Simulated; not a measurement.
How long does CCSD(T) take for C3H7InSi?

C3H7InSi (SMILES C=[C]1C[SiH2][InH]1) has 12 atoms, and is taken here as neutral and with spin multiplicity 1. A run at the CCSD(T)/def2-TZVPP level (283 basis functions) needed 3.3 min, on 4 threads of an Intel Xeon Platinum 8488C (Sapphire Rapids).

Neighbour distances include: In–Si 2.58 Å, In–C 2.19 Å, Si–C 1.91 Å, C–C 1.33 to 1.51 Å. Single points, run with an electronic-structure code. Settings: core potential. Each run used 4 threads of an Intel Xeon Platinum 8488C (Sapphire Rapids).

Method        Basis                       Energy (hartree)  Correlation energy (hartree)  HOMO–LUMO gap (eV)  Wall time  Notes
LDA           def2-TZVPP (283 functions)  −595.54957        –                             2.56                1.4 s
revPBE-D4     def2-TZVPP (283 functions)  −598.13155        –                             2.72                2.1 s
B97M-V        def2-TZVPP (283 functions)  −598.07786        –                             2.90                8.0 s
r²SCAN-D4     def2-TZVPP (283 functions)  −598.11587        –                             –                   3.3 s
CAM-B3LYP-D4  def2-TZVPP (283 functions)  −598.06058        –                             6.42                3.8 s
HSE06-D4      def2-TZVPP (283 functions)  −597.86772        –                             3.61                3.5 s
PBE0-D4       def2-TZVPP (283 functions)  −597.88345        –                             4.36                3.0 s
PBE-QIDH      def2-TZVPP (283 functions)  −597.56299        –                             –                   6.5 s      12 frozen orbitals
MP2           def2-QZVPP (533 functions)  −596.94849        −1.13402                      –                   25 s       12 frozen orbitals
RPA@PBE       def2-TZVPP (283 functions)  −597.20094        −1.46984                      –                   6.5 s      12 frozen orbitals
CCSD(T)       def2-TZVPP (283 functions)  −596.78394        −0.98451                      –                   3.3 min    12 frozen orbitals

At the same numerical settings on the same kind of machine, PBE-QIDH/def2-TZVPP took about 4.7 times as long as LDA/def2-TZVPP, RPA@PBE/def2-TZVPP about 4.7 times and CCSD(T)/def2-TZVPP about 140 times. No ratio to LDA/def2-TZVPP is drawn for MP2/def2-QZVPP, since the runs differ in settings.

The CCSD(T)/def2-TZVPP run was launched with:
    dft run in.yaml --threads 4 --pin off --events-out ev --progress --plain --max-ram 10444MiB

Each time is the wall time of a single run on a shared host, where other jobs can slow it. The times of the program are those of a development build of December 2026. Unless noted, its times include a search for a lower state from other starts. Results belong to these settings; their convergence is not shown here.
